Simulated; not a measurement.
# CsO: results and run times by method

The system is a crystal of composition CsO. A run at the HSE06 level (4 atoms, 4×4×4 k mesh) needed 2.3 min, on 2 threads of an Arm Neoverse V2. Every run below took under ten minutes.

Cell: 4 atoms, space group Cmcm, edges of 6.548, 6.548 and 4.450 Å, angles of 90°, 90° and 143.7°, 28.21 Å³ per atom. Single points with forces and stress, run with an electronic-structure code. Settings: no spin polarisation.

| Method | Basis | k mesh | Gap (eV) | Pressure (GPa) | Largest force (eV/Å) | Wall time | Hardware | Notes |
| --- | --- | --- | --- | --- | --- | --- | --- | --- |
| PBE | PAW, 420 eV | 12×12×10 | none | −1.2 | 0.062 | 48 s | 1 thread, Arm Neoverse V1 |  |
| r²SCAN | PAW, 500 eV | 4×4×4 | none | −2.4 | 0.041 | 9.9 s | 2 threads, Arm Neoverse V2 | also DOS |
| HSE06 | PAW, 420 eV | 4×4×4 | none | −1.8 | 0.014 | 2.3 min | 2 threads, Arm Neoverse V2 | also DOS |
| PBE0 | PAW, 420 eV | 4×4×4 | none | −1.6 | 0.113 | 7.0 min | 2 threads, Arm Neoverse V2 | also DOS |

No ratio to PBE is drawn for r²SCAN, HSE06 or PBE0, since the runs differ in hardware and settings.

The HSE06 run was launched with `dft run input.yaml --threads 2 --pin off --max-ram 5632MiB --backend cpu --events-out ev --progress --plain --runs-dir out`.

Each time is the wall time of a single run on a host shared with other jobs, which makes it rough. The program was a development build of December 2026, and later builds may differ in speed. Results belong to these settings; their convergence is not shown here.
